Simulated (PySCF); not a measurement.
# Timings for NdB2H8: BLYP, B3LYP and more

NdB2H8 has 11 atoms, and is taken here with a charge of +1 and with spin multiplicity 1. A run at the B3LYP level (101 basis functions) took 8.4 s in PySCF, on 2 threads of an Arm Neoverse N1, building on an earlier run.

Neighbour distances: Nd–B 2.50 Å, Nd–H 2.28 Å, B–H 1.20 to 1.27 Å. Single points with forces, run with PySCF 2.14.0. Settings: Nd lcecp-1-SVP with ECP49, B def2-SVP, H def2-SVP (101 functions); density fitting; 3 f electrons in the core, outside the multiplicity; started from an earlier run. Each run used 2 threads of an Arm Neoverse N1.

| Method | Energy (hartree) | HOMO–LUMO gap (eV) | Wall time |
| --- | --- | --- | --- |
| BLYP | −88.05424 | 3.27 | 8.3 s |
| BP86 | −88.20610 | 3.60 | 8.9 s |
| B3LYP | −88.17653 | 5.02 | 8.4 s |
| TPSSh | −88.19503 | 4.74 | 13 s |

No ratio to BLYP is drawn for B3LYP or TPSSh, because of a start from an earlier run.

The B3LYP run was launched with `OMP_NUM_THREADS=2 python run.py`.

Times are wall-clock times, each measured once on a host shared with other jobs, which makes it rough. Results belong to these settings; their convergence is not shown here.
